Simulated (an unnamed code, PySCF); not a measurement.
The cost of calculations on C2H3BF2

C2H3BF2 (SMILES C=CB(F)F) has 8 atoms, and is taken here as neutral and with spin multiplicity 1. A run at the MP2/def2-TZVPP level (197 basis functions) took 6.6 s in the unnamed code, on 1 thread of an Arm Neoverse V1.

Neighbour distances: B–F 1.33 to 1.34 Å, C–C 1.35 Å, B–C 1.55 Å, C–H 1.10 Å. Single points, computed with the unnamed code. Hardware for each run: 1 thread of an Arm Neoverse V1.

Method   Basis                       Energy (hartree)  Correlation energy (hartree)  HOMO–LUMO gap (eV)  Dipole (D)  Wall time  Notes
PBE0     def2-TZVPD (218 functions)  −302.46486        –                             6.94                2.13        11 s       also forces
MP2      def2-TZVPP (197 functions)  −302.19766        −0.90695                      –                   –           6.6 s      5 frozen orbitals
CCSD(T)  def2-SVP (85 functions)     −301.68426        −0.75841                      –                   –           8.7 s      5 frozen orbitals

No ratio to PBE0/def2-TZVPD is drawn for MP2/def2-TZVPP or CCSD(T)/def2-SVP, since the runs differ in settings.

Another geometry was used too. Neighbour distances: B–F 1.32 Å, C–C 1.33 Å, B–C 1.55 Å, C–H 1.08 Å. NMR calculations, run with PySCF 2.14.0 (with in-house routines). Settings: pcSseg-1 (100 functions); density fitting.

Method  Mean C shielding (ppm)  Mean H shielding (ppm)  HOMO–LUMO gap (eV)  Notes
BLYP    35.4                    25.32                   4.99
PBE0    42.3                    25.03                   7.16                also field gradients

Neighbour distances: B–F 1.32 Å, C–C 1.33 Å, B–C 1.55 Å, C–H 1.08 Å. Single point, run with the unnamed code. Settings: def2-SVP (85 functions); no search from other starts. r²SCAN-D4 took 1.9 s on 1 thread of an Arm Neoverse V1. Result: energy −302.27803 hartree.

The MP2/def2-TZVPP run was launched with:
    dft run input.yaml --threads 1 --pin off --max-ram 2610MiB --events-out events.jsonl --progress --plain --runs-dir runs

Times are wall-clock times, each measured once on a host shared with other jobs, which makes it rough. The unnamed code was a development build of December 2026, and later builds may differ in speed. Unless noted, its times include a search for a lower state from other starts. Results belong to these settings; their convergence is not shown here.
